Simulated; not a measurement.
# What PBE and PBE0 cost for Ge2H4O6

Ge2H4O6 has 12 atoms, and is taken here with a charge of −1 and with spin multiplicity 2. A run at the PBE0-D4/def2-SVP level (168 basis functions) finished in 11 s, on 4 threads of an Arm Neoverse V1.

Neighbour distances: Ge–O 1.64 to 2.09 Å, O–O 1.48 Å, Ge–H 1.52 Å, O–H 0.97 Å. Single points, run with an electronic-structure code. Settings: def2-SVP (168 functions); unrestricted; no search from other starts. Hardware for each run: 4 threads of an Arm Neoverse V1.
- PBE-D4 (started from an earlier run): 6.0 s; energy −4605.80593 hartree
- B97M-V (started from an earlier run): 23 s; energy −4605.94177 hartree
- PBE0-D4: 11 s; energy −4605.87442 hartree

No ratio to PBE-D4 is drawn for B97M-V or PBE0-D4, because of different settings or a start from an earlier run. The highest filled level lies above zero in at least one run, where the extra charge is then held only by the finite basis.

The PBE0-D4 run was launched with `dft run in.yaml --threads 4 --pin off --events-out ev --progress --plain --max-ram 4787MiB`.

Each time is the wall time of a single run on a shared host, where other jobs can slow it. The program was a development build of December 2026, and later builds may differ in speed. The results hold for the settings shown, and need not be converged.
